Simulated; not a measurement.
# How long does CCSD(T) take for C4H5BO?

C4H5BO (SMILES OB1C=CC=C1) has 11 atoms, and is taken here as neutral and with spin multiplicity 3, which need not be its ground state. A run at the CCSD(T)/def2-SVP level (109 basis functions) finished in 42 s, on 2 threads of an Intel Xeon Platinum 8259CL (Cascade Lake).

Neighbour distances include: B–O 1.37 Å, C–C 1.39 to 1.45 Å, B–C 1.55 to 1.56 Å, O–H 0.96 Å. Single points, run with an electronic-structure code. Settings: unrestricted. Each one ran with 2 threads of an Intel Xeon Platinum 8259CL (Cascade Lake).
- MP2 (def2-TZVPP, 256 functions; 6 frozen orbitals): 20 s; energy −254.93675 hartree, correlation energy −0.92154 hartree
- CCSD(T) (def2-SVP, 109 functions; 6 frozen orbitals): 42 s; energy −254.55328 hartree, correlation energy −0.82511 hartree

No ratio is drawn from the two times, since the runs differ in settings.

The CCSD(T)/def2-SVP run was launched with `dft run input.yaml --threads 2 --pin off --max-ram 5220MiB --events-out events.jsonl --progress --plain --runs-dir runs`.

Times are wall-clock times, each measured once on a host shared with other jobs, which makes it rough. The program was a development build of December 2026, and later builds may differ in speed. Unless noted, its times include a search for a lower state from other starts. Results belong to these settings; their convergence is not shown here.
